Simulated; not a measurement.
# How long does CCSD(T) take for C2H4F3NSi?

C2H4F3NSi (SMILES N=CC[Si](F)(F)F) has 11 atoms, and is taken here as neutral and with spin multiplicity 3, which need not be its ground state. A run at the CCSD(T)/def2-SVP level (122 basis functions) needed 1.8 min, on 2 threads of an Intel Xeon at 2.7 GHz. Every run below took under five minutes.

Neighbour distances include: Si–F 1.61 Å, Si–C 1.86 Å, C–N 1.38 Å, C–C 1.51 Å. Single points, run with an electronic-structure code. Settings: unrestricted. Each one ran with 2 threads of an Intel Xeon at 2.7 GHz.

| Method | Basis | Energy (hartree) | Correlation energy (hartree) | Wall time | Notes |
| --- | --- | --- | --- | --- | --- |
| MP2 | def2-TZVPP (284 functions) | −721.44192 | −1.33800 | 18 s | 11 frozen orbitals |
| CCSD(T) | def2-SVP (122 functions) | −720.54406 | −1.09771 | 1.8 min | 11 frozen orbitals |

No cost ratio is given, since the runs differ in settings.

The CCSD(T)/def2-SVP run was launched with `dft run input.yaml --threads 2 --pin off --max-ram 4350MiB --events-out events.jsonl --progress --plain --runs-dir runs`.

Times are wall-clock times, each measured once on a shared host, where other jobs can slow it. The times of the program are those of a development build of December 2026. Unless noted, its times include a search for a lower state from other starts. The results hold for the settings shown, and need not be converged.
